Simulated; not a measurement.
The cost of calculations on SiH6SO

SiH6SO has 9 atoms, and is taken here as neutral and with spin multiplicity 1. A run at the CCSD(T)/def2-TZVPP level (199 basis functions) finished in 54 s, on 2 threads of an Arm Neoverse V2.

Neighbour distances include: Si–S 2.51 Å, Si–O 1.85 Å, S–H 1.34 Å, Si–H 1.48 to 1.51 Å. The geometry comes from a search for a transition state. Single points, computed with an electronic-structure code. Each one ran with 2 threads of an Arm Neoverse V2.

Method     Basis                       Energy (hartree)  Correlation energy (hartree)  HOMO–LUMO gap (eV)  Wall time  Notes
BLYP-D4    def2-TZVPP (199 functions)  −766.53857        –                             –                   2.0 s
PBE-D4     def2-TZVPP (199 functions)  −766.15207        –                             –                   2.0 s
B97M-V     def2-TZVPP (199 functions)  −766.35303        –                             –                   9.0 s
r²SCAN-D4  def2-TZVPP (199 functions)  −766.46424        –                             –                   4.1 s
HF         STO-3G (29 functions)       −755.99696        –                             –                   0.15 s
B3LYP-D4   def2-TZVPP (199 functions)  −766.61031        –                             –                   2.6 s
PBE0-D4    def2-TZVPP (199 functions)  −766.21397        –                             6.41                2.9 s
ωB97M-V    def2-TZVPP (199 functions)  −766.46960        –                             –                   9.0 s
PBE-QIDH   def2-TZVPP (199 functions)  −766.02916        –                             –                   5.0 s      11 frozen orbitals
MP2        def2-QZVPP (377 functions)  −765.50895        −0.64269                      –                   20 s       11 frozen orbitals
RPA@PBE    def2-TZVPP (199 functions)  −765.80961        −1.01475                      –                   4.4 s      11 frozen orbitals
CCSD(T)    def2-TZVPP (199 functions)  −765.50289        −0.66102                      –                   54 s       11 frozen orbitals

With matching settings and hardware, PBE-QIDH/def2-TZVPP took about 2.4 times as long as PBE-D4/def2-TZVPP, RPA@PBE/def2-TZVPP about 2.2 times and CCSD(T)/def2-TZVPP about 26 times. No ratio to PBE-D4/def2-TZVPP is drawn for MP2/def2-QZVPP, since the runs differ in settings.

The CCSD(T)/def2-TZVPP run was launched with:
    dft run in.yaml --threads 2 --pin off --events-out ev --progress --plain --max-ram 4352MiB

Each time is the wall time of a single run on a host shared with other jobs, which makes it rough. The times of the program are those of a development build of December 2026. Unless noted, its times include a search for a lower state from other starts. The results hold for the settings shown, and need not be converged.
